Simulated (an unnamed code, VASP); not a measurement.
# The cost of calculations on NaBS2

The system is a crystal of composition NaBS2. A run at the HSE06 level (4 atoms, 6×6×2 k mesh) needed 20 s in the unnamed code, on 4 threads of an Arm Neoverse N1.

Cell: 4 atoms, space group P3m1, edges of 3.434, 3.434 and 6.977 Å, angles of 90°, 90° and 120°, 17.81 Å³ per atom. Single points with forces and stress, run with the unnamed code. Settings: plane waves to 420 eV with PAW; no spin polarisation. Hardware for each run: 4 threads of an Arm Neoverse N1.
- PBE (6×6×4 mesh): 1.6 s; gap 0.63 eV, pressure 1.0 GPa, largest force 0.190 eV/Å
- HSE06 (6×6×2 mesh): 20 s; gap 1.43 eV, pressure −0.6 GPa, largest force 0.185 eV/Å

No ratio is drawn from the two times, since the runs differ in settings.

The starting cell is the same as above. Relaxation of cell and atoms, computed with VASP 6.6.1. Settings: plane waves to 500 eV with PAW (B, Na_pv, S); a 6×6×2 k mesh; no spin polarisation; HSE06. Result: relaxed volume 17.61 Å³/atom, gap 1.45 eV.

The HSE06 (unnamed code) run was launched with `dft run input.yaml --threads 4 --pin off --max-ram 3686MiB --backend cpu --events-out ev --progress --plain --runs-dir out`.

Times are wall-clock times, each measured once on a host shared with other jobs, which makes it rough. The unnamed code was a development build of December 2026, and later builds may differ in speed. Gaps are read on the k mesh, which can miss the band edges. Results belong to these settings; their convergence is not shown here.
